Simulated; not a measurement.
# Ga8As7P: results and run times by method

The system is a periodic cell of composition Ga8As7P. A run at the HSE06 level (64 atoms, 1×1×1 k mesh) needed 1.7 min, on one NVIDIA H100 GPU and 4 threads of an AMD EPYC 7R13 (Zen 3). Every run below took under five minutes.

Cell: 64 atoms, space group P1, edges of 11.261 Å, angles of 90°, 22.31 Å³ per atom. Single point with forces, populations and analysis of states, run with an electronic-structure code. Settings: plane waves to 420 eV with PAW; a 1×1×1 k mesh; no spin polarisation. HSE06 took 1.7 min on one NVIDIA H100 GPU and 4 threads of an AMD EPYC 7R13 (Zen 3). Result: gap 1.61 eV, largest force 0.068 eV/Å.

Starting cell: 64 atoms, space group P1, edges of 11.267 Å, angles of 90°, 22.35 Å³ per atom. Relaxation of the atoms and part of the cell, run with an electronic-structure code. Further output: populations. Settings: plane waves to 420 eV with PAW; a 1×1×1 shifted k mesh; no spin polarisation; symmetry off. PBEsol took 20 s on one NVIDIA H100 GPU and 4 threads of an AMD EPYC 7R13 (Zen 3). Result: relaxed volume 22.31 Å³/atom, gap 1.34 eV.

The HSE06 run was launched with `dft run in.yaml --threads 4 --pin off --max-ram 42750MiB --runs-dir r --events-out ev --progress --plain --backend cuda --devices 0, --max-vram 37GiB`.

Times are wall-clock times, each measured once on a host shared with other jobs, which makes it rough. Other jobs may have used the GPU too. The program was a development build of December 2026, and later builds may differ in speed. Gaps are read on the k mesh, which can miss the band edges. The results hold for the settings shown, and need not be converged.
